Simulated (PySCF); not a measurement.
# Timings for C6H10OP2: CAM-B3LYP and PBE0

C6H10OP2 (SMILES PCCPc1ccoc1) has 19 atoms, and is taken here as neutral and with spin multiplicity 1. An NMR calculation at the PBE0/pcSseg-1 level (217 basis functions) took 38 s in PySCF, on 1 thread of an Arm Neoverse V1.

Neighbour distances include: C–P 1.82 to 1.87 Å, C–O 1.35 Å, C–C 1.36 to 1.52 Å, P–H 1.43 Å. NMR calculations, run with PySCF 2.14.0 (with in-house routines). Settings: pcSseg-1 (217 functions); density fitting. Each one ran with 1 thread of an Arm Neoverse V1.
- CAM-B3LYP: 54 s; mean C shielding 81.0 ppm, mean H shielding 27.52 ppm, HOMO–LUMO gap 8.92 eV
- PBE0 (continuum solvent, tetrahydrofuran): 38 s; mean C shielding 85.4 ppm, mean H shielding 27.22 ppm, HOMO–LUMO gap 6.56 eV

No cost ratio is given, since the runs differ in settings.

Times are wall-clock times, each measured once on a shared host, where other jobs can slow it. The results hold for the settings shown, and need not be converged.
